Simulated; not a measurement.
# How long does HSE06 take for Mg24CF47?

The system is a supercell of composition Mg24CF47 with a charge of −2 per cell. A run at the HSE06 level (72 atoms, 1×1×1 shifted k mesh) finished in 24 s, on one NVIDIA GB200 GPU and 8 threads of an Arm Neoverse V2. Every run below took under a minute.

Cell: 72 atoms, edges of 9.277, 9.277 and 9.187 Å, angles of 90°, 10.98 Å³ per atom. Single point with forces, populations and analysis of states, computed with an electronic-structure code. Settings: plane waves to 420 eV with PAW; a 1×1×1 shifted k mesh; spin-polarised; symmetry off. HSE06 took 24 s on one NVIDIA GB200 GPU and 8 threads of an Arm Neoverse V2. Result: gap 2.15 eV, largest force 0.151 eV/Å, net moment 1.00 μB.

Starting cell: 72 atoms, edges of 9.277, 9.277 and 9.187 Å, angles of 90°, 10.98 Å³ per atom. Its atoms' positions may differ from those above. Relaxation of the atoms, run with an electronic-structure code. Further output: populations. Settings: plane waves to 420 eV with PAW; a 1×1×1 shifted k mesh; spin-polarised; symmetry off. PBEsol took 6.7 s on one NVIDIA GB200 GPU and 8 threads of an Arm Neoverse V2. Result: gap 0.83 eV, net moment 1.00 μB.

The HSE06 run was launched with `dft run in.yaml --threads 8 --pin off --max-ram 118750MiB --runs-dir r --events-out ev --progress --plain --backend cuda --devices 0, --max-vram 170GiB`.

Each time is the wall time of a single run on a host shared with other jobs, which makes it rough. Other jobs may have used the GPU too. The times of the program are those of a development build of December 2026. With spin, its times can include a search for a lower state. Gaps lie between the cell's highest filled and lowest empty level on the k mesh. The results hold for the settings shown, and need not be converged.
